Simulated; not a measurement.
# How long does G₀W₀@PBE take for SrGaGeH?

The system is a crystal of composition SrGaGeH. A run at the G₀W₀@PBE level (4 atoms, 6×6×4 k mesh) finished in 9.8 min, on 2 threads of an Arm Neoverse V1.

Cell: 4 atoms, space group P3m1, edges of 4.215, 4.215 and 4.982 Å, angles of 90°, 90° and 120°, 19.16 Å³ per atom. Single points, computed with an electronic-structure code. Settings: a 6×6×4 k mesh; no spin polarisation.

| Method | Basis | Gap (eV) | Pressure (GPa) | Largest force (eV/Å) | Wall time | Hardware | Notes |
| --- | --- | --- | --- | --- | --- | --- | --- |
| PBE | PAW, 420 eV | 0.54 | 1.5 | 0.171 | 2.9 s | 4 threads, Arm Neoverse N1 | also forces and stress |
| r²SCAN | PAW, 500 eV | 0.84 | 0.0 | 0.004 | 7.2 s | 2 threads, Arm Neoverse V1 | also forces and stress |
| HSE06 | PAW, 420 eV | 1.04 | 0.4 | 0.077 | 2.3 min | 2 threads, Arm Neoverse V1 | also forces, stress and bands on a path |
| PBE0 | PAW, 420 eV | 1.63 | 0.3 | 0.073 | 2.2 min | 2 threads, Arm Neoverse V1 | also forces, stress and bands on a path |
| G₀W₀@PBE | PAW, 420 eV | 0.95 | – | – | 9.8 min | 2 threads, Arm Neoverse V1 | 228 empty bands; screening to 120 eV; contour deformation |

No ratio to PBE is drawn for the higher levels, since the runs differ in hardware and settings. From PBE to HSE06 the gap goes from 0.54 to 1.04 eV. The 0.95 eV of G₀W₀@PBE is a quasiparticle gap; its starting point has 0.54 eV.

Starting cell: 4 atoms, space group P3m1, edges of 4.257, 4.257 and 4.998 Å, angles of 90°, 90° and 120°, 19.61 Å³ per atom. Relaxations of cell and atoms, computed with an electronic-structure code. Settings: a 6×6×6 k mesh; no spin polarisation. Each one ran with 2 threads of an Arm Neoverse V1.

| Method | Basis | Relaxed volume (Å³/atom) | Gap (eV) | Wall time |
| --- | --- | --- | --- | --- |
| PBEsol | PAW, 420 eV | 18.52 | 0.38 | 27 s |
| r²SCAN | PAW, 500 eV | 19.16 | 0.84 | 61 s |

No ratio is drawn from the two times, since the runs differ in settings.

The G₀W₀@PBE run was launched with `dft run input.yaml --threads 2 --pin off --max-ram 2211MiB --backend cpu --events-out ev --progress --plain --runs-dir out`.

Times are wall-clock times, each measured once on a shared host, where other jobs can slow it. The program was a development build of December 2026, and later builds may differ in speed. Gaps are read on the k mesh, which can miss the band edges. The results hold for the settings shown, and need not be converged.
